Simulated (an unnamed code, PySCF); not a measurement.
# CH3AlF2Si: results and run times by method

CH3AlF2Si (SMILES F[Si]1(F)[CH2][AlH]1) has 8 atoms, and is taken here as neutral and with spin multiplicity 1. A run at the CCSD(T)/def2-TZVPP level (219 basis functions) needed 3.1 min in the unnamed code, on 2 threads of an Intel Xeon at 2.5 GHz.

Neighbour distances include: Al–Si 2.33 Å, Si–F 1.59 to 1.60 Å, Si–C 1.86 Å, Al–C 1.98 Å. Single points, computed with the unnamed code. Each one ran with 2 threads of an Intel Xeon at 2.5 GHz.

| Method | Basis | Energy (hartree) | Correlation energy (hartree) | HOMO–LUMO gap (eV) | Dipole (D) | Wall time | Notes |
| --- | --- | --- | --- | --- | --- | --- | --- |
| LDA | def2-TZVPP (219 functions) | −767.87968 | – | 2.42 | – | 4.1 s |  |
| revPBE-D4 | def2-TZVPP (219 functions) | −771.54158 | – | 2.59 | – | 6.0 s |  |
| B97M-V | def2-TZVPP (219 functions) | −771.52480 | – | 2.87 | – | 19 s |  |
| r²SCAN-D4 | def2-TZVPP (219 functions) | −771.56676 | – | 2.97 | 2.75 | 12 s | also forces |
| CAM-B3LYP-D4 | def2-TZVPP (219 functions) | −771.67114 | – | 6.59 | – | 11 s |  |
| HSE06-D4 | def2-TZVPP (219 functions) | −771.22885 | – | 3.58 | – | 10 s |  |
| PBE0-D4 | def2-TZVPP (219 functions) | −771.25196 | – | 4.34 | – | 9.1 s |  |
| PBE-QIDH | def2-TZVPP (219 functions) | −771.04397 | – | – | – | 16 s | 13 frozen orbitals |
| MP2 | def2-QZVPP (401 functions) | −770.49840 | −0.92792 | – | – | 53 s | 13 frozen orbitals |
| RPA@PBE | def2-TZVPP (219 functions) | −770.83517 | −1.35966 | – | – | 16 s | 13 frozen orbitals |
| CCSD(T) | def2-TZVPP (219 functions) | −770.45344 | −0.91066 | – | – | 3.1 min | 13 frozen orbitals |

On like hardware and at like settings, PBE-QIDH/def2-TZVPP took about 3.8 times as long as LDA/def2-TZVPP, RPA@PBE/def2-TZVPP about 3.9 times and CCSD(T)/def2-TZVPP about 45 times. No ratio to LDA/def2-TZVPP is drawn for r²SCAN-D4/def2-TZVPP or MP2/def2-QZVPP, since the runs differ in settings.

Neighbour distances include: Al–Si 2.33 Å, Si–F 1.59 to 1.60 Å, Si–C 1.86 Å, Al–C 1.98 Å. Single points with forces, run with PySCF 2.14.0. Hardware for each run: 1 thread of an Intel Xeon at 2.5 GHz (Skylake/Cascade Lake).

| Method | Basis | Energy (hartree) | HOMO–LUMO gap (eV) | Dipole (D) |
| --- | --- | --- | --- | --- |
| PBE | def2-TZVP (185 functions) | −771.19173 | 2.54 | 2.67 |
| r²SCAN | 6-311+G** (144 functions) | −771.51048 | 3.01 | 3.15 |
| HF | def2-SVP (93 functions) | −769.03864 | 9.61 | 3.28 |
| PBE0 | def2-SVP (93 functions) | −770.74992 | 4.34 | 2.78 |

The CCSD(T)/def2-TZVPP run was launched with `dft run in.yaml --threads 2 --pin off --events-out ev --progress --plain --max-ram 4352MiB`.

Times are wall-clock times, each measured once on a host shared with other jobs, which makes it rough. The unnamed code was a development build of December 2026, and later builds may differ in speed. Unless noted, its times include a search for a lower state from other starts. Results belong to these settings; their convergence is not shown here.
